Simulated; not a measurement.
C6Cl4O2 at 7 levels of theory: results, times and hardware

C6Cl4O2 (SMILES O=C1C(Cl)=C(Cl)C(=O)C(Cl)=C1Cl) has 12 atoms, and is taken here as neutral and with spin multiplicity 1. A run at the B2PLYP/def2-TZVPPD level needed 1.7 min, on 8 threads of an Arm Neoverse N1. Every run below took under five minutes.

Neighbour distances: C–Cl 1.69 Å, C–O 1.20 Å, C–C 1.34 to 1.49 Å. Single points, computed with an electronic-structure code. Settings: def2-TZVPPD. Each one ran with 8 threads of an Arm Neoverse N1.

Method     Energy (hartree)  Wall time  Notes
LDA        −2211.03215       8.0 s
PBE-D4     −2218.91107       13 s
r²SCAN-D4  −2219.74466       27 s
B3LYP-D4   −2220.12862       34 s
PBE0-D4    −2219.04148       32 s
ωB97M-V    −2219.86615       71 s
B2PLYP     −2219.25054       1.7 min    28 frozen orbitals

At the same numerical settings on the same kind of machine, r²SCAN-D4 took about 2.1 times as long as PBE-D4, ωB97M-V about 5.5 times and B2PLYP about 8.0 times.

The B2PLYP run was launched with:
    dft run input.yaml --threads 8 --pin off --max-ram 22528MiB --backend cpu --events-out ev --progress --plain --runs-dir out

Times are wall-clock times, each measured once on a shared host, where other jobs can slow it. The times of the program are those of a development build of December 2026. Unless noted, its times include a search for a lower state from other starts. The results hold for the settings shown, and need not be converged.
